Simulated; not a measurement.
How long does r²SCAN take for AlB2H6?

AlB2H6 (SMILES B[BH][AlH3-]) has 9 atoms, and is taken here with a charge of −1 and with spin multiplicity 1. A run at the r²SCAN-D4/def2-SVPD level (112 basis functions) needed 1.1 s, on 2 threads of an Intel Xeon 6975P-C (Granite Rapids). Every run below took under ten seconds.

Neighbour distances: Al–B 2.19 Å, B–B 1.56 Å, Al–H 1.62 to 1.64 Å, B–H 1.19 Å. Single points, run with an electronic-structure code. Each one ran with 2 threads of an Intel Xeon 6975P-C (Granite Rapids).

Method     Basis                      Energy (hartree)  HOMO–LUMO gap (eV)  Wall time  Notes
r²SCAN-D4  def2-SVPD (112 functions)  −295.51637        3.24                1.1 s      no search from other starts
HF         STO-3G (25 functions)      −291.03315        –                   0.10 s

No ratio is drawn from the two times, since the runs differ in settings.

The r²SCAN-D4/def2-SVPD run was launched with:
    dft run input.yaml --threads 2 --pin off --max-ram 4350MiB --events-out events.jsonl --progress --plain --runs-dir runs

Each time is the wall time of a single run on a shared host, where other jobs can slow it. The program was a development build of December 2026, and later builds may differ in speed. Unless noted, its times include a search for a lower state from other starts. Results belong to these settings; their convergence is not shown here.
